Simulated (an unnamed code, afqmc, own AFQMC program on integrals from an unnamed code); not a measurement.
# The cost of calculations on GeSiH2

GeSiH2 has 4 atoms, and is taken here as neutral and with spin multiplicity 1. A run at the CCSDT(Q)/cc-pVTZ level (105 basis functions) needed 35 s in the unnamed code, on one NVIDIA H100 GPU and 1 thread of an AMD EPYC 7R13 (Zen 3).

Neighbour distances: Ge–Si 2.15 Å, Ge–H 1.54 to 1.75 Å, Si–H 1.69 Å. The geometry need not be a minimum. Single points, run with the unnamed code.

| Method | Basis | Energy (hartree) | Correlation energy (hartree) | Wall time | Hardware | Notes |
| --- | --- | --- | --- | --- | --- | --- |
| PBE | cc-pVTZ (105 functions) | −2367.19946 | – | 2.4 s | 1 thread, AMD EPYC 7R13 (Zen 3) | unrestricted |
| B97M-V | cc-pVTZ (105 functions) | −2367.19911 | – | 8.5 s | 1 thread, AMD EPYC 7R13 (Zen 3) | unrestricted |
| r²SCAN | cc-pVTZ (105 functions) | −2367.62200 | – | 6.5 s | 1 thread, AMD EPYC 7R13 (Zen 3) | unrestricted |
| HF | cc-pVTZ (105 functions) | −2365.41054 | – | 9.0 s | 1 thread, AMD EPYC 7R13 (Zen 3) | unrestricted |
| B3LYP | cc-pVTZ (105 functions) | −2367.72749 | – | 3.0 s | 1 thread, AMD EPYC 7R13 (Zen 3) | unrestricted |
| PBE0 | cc-pVTZ (105 functions) | −2367.27342 | – | 3.6 s | 1 thread, AMD EPYC 7R13 (Zen 3) | unrestricted |
| ωB97M-V | cc-pVTZ (105 functions) | −2367.51703 | – | 11 s | 1 thread, AMD EPYC 7R13 (Zen 3) | unrestricted |
| B2PLYP | cc-pVTZ (105 functions) | −2367.12321 | – | 7.5 s | 1 thread, AMD EPYC 7R13 (Zen 3) | 19 frozen orbitals; unrestricted |
| RPA@PBE | cc-pVTZ (105 functions) | −2365.79751 | −0.42379 | 3.3 s | 1 thread, AMD EPYC 7R13 (Zen 3) | 19 frozen orbitals; unrestricted |
| SC-NEVPT2(2,2) | cc-pVTZ (105 functions) | −2365.63351 | – | 2.2 s | 1 × NVIDIA H100 + 2 threads, AMD EPYC 7R13 (Zen 3) | frozen core |
| CCSD(T) | cc-pVTZ (105 functions) | −2365.67629 | −0.26794 | 9.5 s | 1 thread, AMD EPYC 7R13 (Zen 3) | 19 frozen orbitals; also forces |
| CCSD(T) | def2-QZVPP (219 functions) | −2365.69557 | −0.28034 | 2.7 s | 1 × NVIDIA H100 + 1 thread, AMD EPYC 7R13 (Zen 3) | 19 frozen orbitals |
| CCSDT(Q) | cc-pVTZ (105 functions) | −2365.67881 | −0.26823 | 35 s | 1 × NVIDIA H100 + 1 thread, AMD EPYC 7R13 (Zen 3) | 19 frozen orbitals; unrestricted |
| CCSDTQ | cc-pVDZ (55 functions) | −2365.55526 | −0.22970 | 18 s | 1 × NVIDIA H100 + 2 threads, AMD EPYC 7R13 (Zen 3) | 19 frozen orbitals |

No ratio to PBE/cc-pVTZ is drawn for the higher levels, because of different hardware or settings or searches for a lower state. ⟨S²⟩ of the unrestricted determinant reaches 0.35, against 0.00 for a pure spin state. The T1 diagnostic reaches 0.081, so coupled cluster is less dependable here than usual.

The geometry is the same as above. Single points, run with afqmc (an in-house AFQMC program). Settings: unrestricted; 10 correlated electrons; integrals made beforehand.

| Method | Basis | Energy (hartree) | Hardware | Notes |
| --- | --- | --- | --- | --- |
| AFQMC/HF | cc-pVDZ (55 functions) | −2365.55538 | 1 thread, Intel Xeon 6975P-C (Granite Rapids) | phaseless, with the HF trial state; statistical error 2.04 millihartree |
| AFQMC/HF | cc-pVTZ (105 functions) | −2365.67917 | 1 × NVIDIA H100 + 2 threads, AMD EPYC 7R13 (Zen 3) | phaseless, with the HF trial state; statistical error 1.06 millihartree |

The CCSDT(Q)/cc-pVTZ run was launched with `dft run in.yaml --threads 1 --pin off --events-out ev --progress --plain --max-ram 16896MiB --backend cuda --devices 0, --max-vram 18GiB`.

Times are wall-clock times, each measured once on a shared host, where other jobs can slow it. Other jobs may have used the GPU too. The times of the unnamed code are those of a development build of December 2026. Unless noted, its times include a search for a lower state from other starts. The results hold for the settings shown, and need not be converged.
